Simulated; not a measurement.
What PBEsol and r²SCAN cost for SnTe

The system is a periodic cell of composition SnTe. A run at the r²SCAN level (64 atoms, 1×1×1 k mesh) took 6.0 s, on one NVIDIA H100 GPU and 11 threads of an AMD EPYC 7R13 (Zen 3).

Cell: 64 atoms, space group Fm-3m, edges of 12.599 Å, angles of 90°, 31.25 Å³ per atom. Single point with forces, populations and analysis of states, computed with an electronic-structure code. Settings: plane waves to 500 eV with PAW; a 1×1×1 k mesh; no spin polarisation. r²SCAN took 6.0 s on one NVIDIA H100 GPU and 11 threads of an AMD EPYC 7R13 (Zen 3). Result: gap 0.05 eV.

Starting cell: 64 atoms, space group Fm-3m, edges of 12.569 Å, angles of 90°, 31.03 Å³ per atom. Relaxation of the atoms and part of the cell, computed with an electronic-structure code. Further output: populations. Settings: plane waves to 420 eV with PAW; a 1×1×1 shifted k mesh; no spin polarisation; symmetry off. PBEsol took 7.3 s on one NVIDIA H100 GPU and 11 threads of an AMD EPYC 7R13 (Zen 3). Result: relaxed volume 31.25 Å³/atom, gap 0.79 eV.

The r²SCAN run was launched with:
    dft run in.yaml --threads 11 --pin off --max-ram 112100MiB --runs-dir r --events-out ev --progress --plain --backend cuda --devices 0, --max-vram 75GiB

Each time is the wall time of a single run on a shared host, where other jobs can slow it. Other jobs may have used the GPU too. The times of the program are those of a development build of December 2026. Gaps are read on the k mesh, which can miss the band edges. The results hold for the settings shown, and need not be converged.
